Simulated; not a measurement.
# C2H6GeSi at 11 levels of theory: results, times and hardware

C2H6GeSi (SMILES C1=[CH][GeH2][SiH2]1) has 10 atoms, and is taken here as neutral and with spin multiplicity 1. A run at the CCSD(T)/def2-TZVPP level (236 basis functions) needed 59 s, on 4 threads of an Intel Xeon Platinum 8488C (Sapphire Rapids).

Neighbour distances include: Ge–Si 2.38 Å, Ge–C 1.97 Å, Si–C 1.88 Å, C–C 1.35 Å. Single points, run with an electronic-structure code. Each one ran with 4 threads of an Intel Xeon Platinum 8488C (Sapphire Rapids).

| Method | Basis | Energy (hartree) | Correlation energy (hartree) | HOMO–LUMO gap (eV) | Dipole (D) | Wall time | Notes |
| --- | --- | --- | --- | --- | --- | --- | --- |
| LDA | def2-TZVPP (236 functions) | −2441.23226 | – | 4.80 | – | 1.9 s |  |
| BLYP-D4 | def2-TZVPP (236 functions) | −2446.33349 | – | 4.92 | – | 1.3 s |  |
| B97M-V | def2-TZVPP (236 functions) | −2445.85150 | – | 5.43 | – | 4.6 s |  |
| r²SCAN-D4 | def2-TZVPP (236 functions) | −2446.22423 | – | 5.34 | 0.55 | 2.8 s | also forces |
| HSE06-D4 | def2-TZVPP (236 functions) | −2445.82150 | – | 6.20 | – | 2.2 s |  |
| PBE0-D4 | def2-TZVPP (236 functions) | −2445.83304 | – | 6.98 | – | 2.0 s |  |
| r²SCANh-D4 | def2-TZVPP (236 functions) | −2446.21168 | – | 6.10 | – | 3.1 s |  |
| PBE-QIDH | def2-TZVPP (236 functions) | −2445.39963 | – | – | – | 3.7 s | 16 frozen orbitals |
| MP2 | def2-QZVPP (453 functions) | −2444.56372 | −0.98857 | – | – | 16 s | 16 frozen orbitals |
| RPA@PBE | def2-TZVPP (236 functions) | −2444.62983 | −1.17272 | – | – | 3.0 s | 16 frozen orbitals |
| CCSD(T) | def2-TZVPP (236 functions) | −2444.28831 | −0.76704 | – | – | 59 s | 16 frozen orbitals |

On like hardware and at like settings, PBE-QIDH/def2-TZVPP took about 2.8 times as long as BLYP-D4/def2-TZVPP, RPA@PBE/def2-TZVPP about 2.3 times and CCSD(T)/def2-TZVPP about 45 times. No ratio to BLYP-D4/def2-TZVPP is drawn for r²SCAN-D4/def2-TZVPP or MP2/def2-QZVPP, since the runs differ in settings.

Each time is the wall time of a single run on a host shared with other jobs, which makes it rough. The times of the program are those of a development build of December 2026. Unless noted, its times include a search for a lower state from other starts. The results hold for the settings shown, and need not be converged.
